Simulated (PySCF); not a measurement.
# What ωB97X and PBE0 cost for C5H7FNO2

C5H7FNO2 (SMILES CCOC([O-])(F)CC#N) has 16 atoms, and is taken here with a charge of −1 and with spin multiplicity 1. An NMR calculation at the PBE0/pcSseg-1 level (188 basis functions) needed 21 s in PySCF, on 1 thread of an Arm Neoverse V2. Every run below took under a minute.

Neighbour distances include: C–F 1.51 Å, C–O 1.25 to 1.43 Å, C–N 1.16 Å, C–C 1.45 to 1.56 Å. NMR calculation, run with PySCF 2.14.0 (with in-house routines). Settings: pcSseg-1 (188 functions); density fitting. PBE0 took 21 s on 1 thread of an Arm Neoverse V2. Result: mean C shielding 113.3 ppm, mean H shielding 29.23 ppm, HOMO–LUMO gap 7.06 eV.

The geometry is the same as above. Single point, computed with PySCF 2.14.0 (with in-house routines). Settings: ma-def2-SVP (197 functions); density fitting; continuum solvent, acetonitrile. ωB97X-D3(BJ) took 13 s on 1 thread of an Arm Neoverse V2. Result: energy −499.72807 hartree, HOMO–LUMO gap 11.12 eV.

Each time is the wall time of a single run on a host shared with other jobs, which makes it rough. Results belong to these settings; their convergence is not shown here.
